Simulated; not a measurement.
# The cost of calculations on Sn2Br4

Sn2Br4 has 6 atoms, and is taken here as neutral and with spin multiplicity 3, which need not be its ground state. A run at the PBE0-D4/def2-SVP level (180 basis functions) took 21 s, on 4 threads of an Arm Neoverse V1.

Neighbour distances: Sn–Br 2.55 to 2.82 Å. Single points, computed with an electronic-structure code. Settings: def2-SVP (180 functions); unrestricted; no search from other starts; core potential. Each run used 4 threads of an Arm Neoverse V1.

| Method | Energy (hartree) | Wall time | Notes |
| --- | --- | --- | --- |
| PBE-D4 | −10722.59816 | 9.0 s | started from an earlier run |
| r²SCAN-D4 | −10724.25943 | 20 s | started from an earlier run |
| PBE0-D4 | −10722.95373 | 21 s |  |

No ratio to PBE-D4 is drawn for r²SCAN-D4 or PBE0-D4, because of different settings or a start from an earlier run.

The PBE0-D4 run was launched with `dft run in.yaml --threads 4 --pin off --events-out ev --progress --plain --max-ram 4787MiB`.

Times are wall-clock times, each measured once on a shared host, where other jobs can slow it. The times of the program are those of a development build of December 2026. The results hold for the settings shown, and need not be converged.
